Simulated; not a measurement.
# How long does HSE06 take for Sn8O15?

The system is a supercell of composition Sn8O15. A run at the HSE06 level (23 atoms, 1×1×1 shifted k mesh) finished in 19 s, on one NVIDIA H100 GPU and 2 threads of an AMD EPYC 7R13 (Zen 3), building on an earlier run. Every run below took under a minute.

Cell: 23 atoms, edges of 6.827, 6.827 and 6.476 Å, angles of 90°, 13.12 Å³ per atom. Single points with forces, computed with an electronic-structure code. Settings: a 1×1×1 shifted k mesh; no spin polarisation. Each one ran with one NVIDIA H100 GPU and 2 threads of an AMD EPYC 7R13 (Zen 3).

| Method | Basis | Gap (eV) | Largest force (eV/Å) | Wall time | Notes |
| --- | --- | --- | --- | --- | --- |
| PBE | PAW (an earlier set), 550 eV | 1.81 | 0.023 | 11 s |  |
| r²SCAN | PAW (an earlier set), 500 eV | 2.10 | 0.126 | 18 s |  |
| HSE06 | PAW (an earlier set), 420 eV | 2.74 | 0.275 | 19 s | started from an earlier run; also populations and analysis of states |

No ratio to PBE is drawn for r²SCAN or HSE06, since the runs differ in settings. At one k point in this cell, the results of HSE06 may be off.

Each time is the wall time of a single run on a shared host, where other jobs can slow it. Other jobs may have used the GPU too. The times of the program are those of a development build of December 2026. Gaps lie between the cell's highest filled and lowest empty level on the k mesh. The 1×1×1 mesh is coarse, and a denser one would cost more. Results belong to these settings; their convergence is not shown here.
